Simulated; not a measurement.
# Timings for CH5GaO3: ωB97X and B2PLYP

CH5GaO3 (SMILES O[C](O)(O)[GaH2]) has 10 atoms, and is taken here as neutral and with spin multiplicity 3, which need not be its ground state. A run at the B2PLYP/cc-pVTZ level (233 basis functions) finished in 37 s, on 4 threads of an Arm Neoverse V1. Every run below took under a minute.

Neighbour distances: Ga–C 2.02 Å, C–O 1.39 to 1.41 Å, Ga–H 1.56 to 1.57 Å, O–H 0.96 to 0.97 Å. Single points, run with an electronic-structure code. Settings: cc-pVTZ (233 functions); unrestricted. Hardware for each run: 4 threads of an Arm Neoverse V1.
- ωB97X: 45 s; energy −2191.56474 hartree
- B2PLYP (13 frozen orbitals; also forces): 37 s; energy −2191.02599 hartree

No ratio is drawn from the two times, since the runs differ in settings.

The B2PLYP run was launched with `dft run in.yaml --threads 4 --pin off --events-out ev --progress --plain --max-ram 10444MiB`.

Each time is the wall time of a single run on a host shared with other jobs, which makes it rough. The program was a development build of December 2026, and later builds may differ in speed. Unless noted, its times include a search for a lower state from other starts. Results belong to these settings; their convergence is not shown here.
